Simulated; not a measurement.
# How long does HSE06 take for Si30C32Bi?

The system is a supercell of composition Si30C32Bi with a charge of −1 per cell. A run at the HSE06 level (63 atoms, 1×1×1 shifted k mesh) needed 27 s, on one NVIDIA GB300 GPU and 8 threads of an Arm Neoverse V2. Every run below took under a minute.

Cell: 63 atoms, edges of 8.714 Å, angles of 90°, 10.50 Å³ per atom. Single point with forces, populations and analysis of states, computed with an electronic-structure code. Settings: plane waves to 420 eV with PAW; a 1×1×1 shifted k mesh; no spin polarisation; symmetry off. HSE06 took 27 s on one NVIDIA GB300 GPU and 8 threads of an Arm Neoverse V2. Result: largest force 0.313 eV/Å.

At one k point in this cell, the results of HSE06 may be off.

Starting cell: 63 atoms, edges of 8.714 Å, angles of 90°, 10.50 Å³ per atom. Its atoms' positions may differ from those above. Relaxation of the atoms, run with an electronic-structure code. Further output: populations. Settings: plane waves to 420 eV with PAW; a 1×1×1 shifted k mesh; no spin polarisation; symmetry off. PBEsol took 12 s on one NVIDIA H100 GPU and 4 threads of an AMD EPYC 7R13 (Zen 3). Result: gap 0.02 eV.

The HSE06 run was launched with `dft run in.yaml --threads 8 --pin off --max-ram 118750MiB --runs-dir r --events-out ev --progress --plain --backend cuda --devices 0,`.

Each time is the wall time of a single run on a host shared with other jobs, which makes it rough. Other jobs may have used the GPU too. The times of the program are those of a development build of December 2026. Gaps lie between the cell's highest filled and lowest empty level on the k mesh. The 1×1×1 mesh is coarse, and a denser one would cost more. The results hold for the settings shown, and need not be converged.
